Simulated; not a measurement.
# GaH2SO at 6 levels of theory: results, times and hardware

GaH2SO has 5 atoms, and is taken here with a charge of −1 and with spin multiplicity 1. A run at the CCSD(T)/def2-TZVPPD level (179 basis functions) finished in 20 s, on 2 threads of an Intel Xeon 6975P-C (Granite Rapids). Every run below took under a minute.

Neighbour distances: Ga–S 2.07 Å, Ga–O 1.68 Å, H–H 0.76 Å. No bond of normal length joins GaSO and H2, which come within 2.09 Å. Single points, run with an electronic-structure code. Settings: def2-TZVPPD (179 functions). Each run used 2 threads of an Intel Xeon 6975P-C (Granite Rapids).

| Method | Energy (hartree) | Correlation energy (hartree) | HOMO–LUMO gap (eV) | Wall time | Notes |
| --- | --- | --- | --- | --- | --- |
| PBE-D4 | −2399.07180 | – | – | 1.1 s |  |
| r²SCAN-D4 | −2399.53183 | – | – | 2.3 s |  |
| B3LYP-D4 | −2399.68294 | – | – | 1.8 s |  |
| PBE0-D4 | −2399.12761 | – | 5.05 | 1.7 s |  |
| ωB97M-V | −2399.44892 | – | – | 4.8 s |  |
| CCSD(T) | −2397.62054 | −0.72564 | – | 20 s | 15 frozen orbitals |

On like hardware and at like settings, r²SCAN-D4 took about 2.1 times as long as PBE-D4, ωB97M-V about 4.3 times and CCSD(T) about 18 times.

The CCSD(T) run was launched with `dft run in.yaml --threads 2 --pin off --events-out ev --progress --plain --max-ram 4352MiB`.

Each time is the wall time of a single run on a host shared with other jobs, which makes it rough. The program was a development build of December 2026, and later builds may differ in speed. Unless noted, its times include a search for a lower state from other starts. Results belong to these settings; their convergence is not shown here.
